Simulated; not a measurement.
# The cost of calculations on CH4GeO2

CH4GeO2 (SMILES O=C[O][GeH3]) has 8 atoms, and is taken here as neutral and with spin multiplicity 1. A run at the CCSD(T)/def2-TZVPP level (197 basis functions) took 33 s, on 2 threads of an Intel Xeon 6975P-C (Granite Rapids).

Neighbour distances: Ge–O 1.84 Å, C–O 1.20 to 1.32 Å, Ge–H 1.53 Å, C–H 1.10 Å. Single points, computed with an electronic-structure code. Hardware for each run: 2 threads of an Intel Xeon 6975P-C (Granite Rapids).

| Method | Basis | Energy (hartree) | Correlation energy (hartree) | HOMO–LUMO gap (eV) | Dipole (D) | Wall time | Notes |
| --- | --- | --- | --- | --- | --- | --- | --- |
| LDA | def2-TZVPP (197 functions) | −2263.46081 | – | 5.43 | – | 0.85 s |  |
| revPBE-D4 | def2-TZVPP (197 functions) | −2267.86161 | – | 5.55 | – | 1.2 s |  |
| B97M-V | def2-TZVPP (197 functions) | −2267.63445 | – | 6.36 | – | 5.5 s |  |
| r²SCAN-D4 | def2-TZVPP (197 functions) | −2267.96140 | – | 6.12 | 1.74 | 3.2 s | also forces |
| HSE06-D4 | def2-TZVPP (197 functions) | −2267.58832 | – | 7.54 | – | 2.1 s |  |
| PBE0-D4 | def2-TZVPP (197 functions) | −2267.59704 | – | 8.34 | – | 2.0 s |  |
| ωB97X-V | def2-TZVPP (197 functions) | −2267.81221 | – | 12.93 | – | 5.5 s |  |
| B2PLYP | def2-TZVPP (197 functions) | −2267.56671 | – | – | – | 3.8 s | 12 frozen orbitals |
| MP2 | def2-QZVPP (380 functions) | −2266.64081 | −1.19225 | – | – | 18 s | 12 frozen orbitals |
| RPA@PBE | def2-TZVPP (197 functions) | −2266.70419 | −1.37936 | – | – | 4.4 s | 12 frozen orbitals |
| CCSD(T) | def2-TZVPP (197 functions) | −2266.32800 | −0.93060 | – | – | 33 s | 12 frozen orbitals |

On like hardware and at like settings, B2PLYP/def2-TZVPP took about 3.0 times as long as revPBE-D4/def2-TZVPP, RPA@PBE/def2-TZVPP about 3.5 times and CCSD(T)/def2-TZVPP about 26 times. No ratio to revPBE-D4/def2-TZVPP is drawn for r²SCAN-D4/def2-TZVPP or MP2/def2-QZVPP, since the runs differ in settings.

The CCSD(T)/def2-TZVPP run was launched with `dft run in.yaml --threads 2 --pin off --events-out ev --progress --plain --max-ram 4352MiB`.

Times are wall-clock times, each measured once on a shared host, where other jobs can slow it. The program was a development build of December 2026, and later builds may differ in speed. Unless noted, its times include a search for a lower state from other starts. Results belong to these settings; their convergence is not shown here.
